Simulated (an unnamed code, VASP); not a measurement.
# In4SbN3 at 2 levels of theory: results, times and hardware

The system is a crystal of composition In4SbN3. A run at the r²SCAN level (8 atoms, 4×6×4 k mesh) finished in 29 min in VASP, with 1 MPI rank on an AMD EPYC (Zen 5).

Cell: 8 atoms, space group Pm, edges of 6.263, 3.645 and 6.794 Å, angles of 90°, 88.8° and 90°, 19.38 Å³ per atom. Single points with forces and stress, computed with VASP 6.6.1. Settings: no spin polarisation.
- PBE (plane waves to 600 eV with PAW (In_d, N, Sb); 4×8×4 mesh; also fields on a grid): 5.8 min with 1 MPI rank on an Intel Xeon (Emerald Rapids); no gap, pressure 3.0 GPa, largest force 0.169 eV/Å
- r²SCAN (plane waves to 660 eV with PAW (In_d, N, Sb); 4×6×4 mesh): 29 min with 1 MPI rank on an AMD EPYC (Zen 5); no gap, pressure 0.3 GPa, largest force 0.029 eV/Å

No cost ratio is given, since the runs differ in hardware and settings. The time of r²SCAN includes a first step with PBE, which took 5.6 min.

Starting cell: 8 atoms, space group Pm, edges of 6.318, 3.683 and 6.877 Å, angles of 90°, 88.7° and 90°, 20.00 Å³ per atom. Relaxation of cell and atoms, computed with the unnamed code. Settings: plane waves to 500 eV with PAW; a 4×6×4 k mesh; no spin polarisation; r²SCAN. Result: relaxed volume 19.38 Å³/atom, no gap.

Each step of the r²SCAN (VASP) run was launched with `mpirun -np 1 vasp_std > vasp.out`.

Each time is the wall time of a single run on a host shared with other jobs, which makes it rough. Results belong to these settings; their convergence is not shown here.
